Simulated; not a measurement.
# Timings for LaNi2Ge2: PBE, r²SCAN and more

The system is a crystal of composition LaNi2Ge2. A relaxation of cell and atoms at the r²SCAN level (5 atoms, 16×16×16 k mesh) needed 6.2 min, on 4 threads of an Arm Neoverse V1. Every run below took under ten minutes.

Starting cell: 5 atoms, space group I4/mmm, edges of 5.769 Å, angles of 137.5°, 137.5° and 61.7°, 17.35 Å³ per atom. Relaxations of cell and atoms, computed with an electronic-structure code. Further output: DOS and fields on a grid. Settings: a 16×16×16 k mesh; no spin polarisation. Each one ran with 4 threads of an Arm Neoverse V1.
- PBE (plane waves to 420 eV with PAW): 2.9 min; relaxed volume 17.64 Å³/atom, no gap
- PBEsol (plane waves to 420 eV with PAW): 3.2 min; relaxed volume 16.88 Å³/atom, no gap
- r²SCAN (plane waves to 500 eV with PAW): 6.2 min; relaxed volume 17.33 Å³/atom, no gap

No ratio to PBE is drawn for r²SCAN, since the runs differ in settings.

The r²SCAN run was launched with `dft run input.yaml --threads 4 --pin off --max-ram 8192MiB --backend cpu --events-out ev --progress --plain --runs-dir out`.

Each time is the wall time of a single run on a shared host, where other jobs can slow it. The times of the program are those of a development build of December 2026. The results hold for the settings shown, and need not be converged.
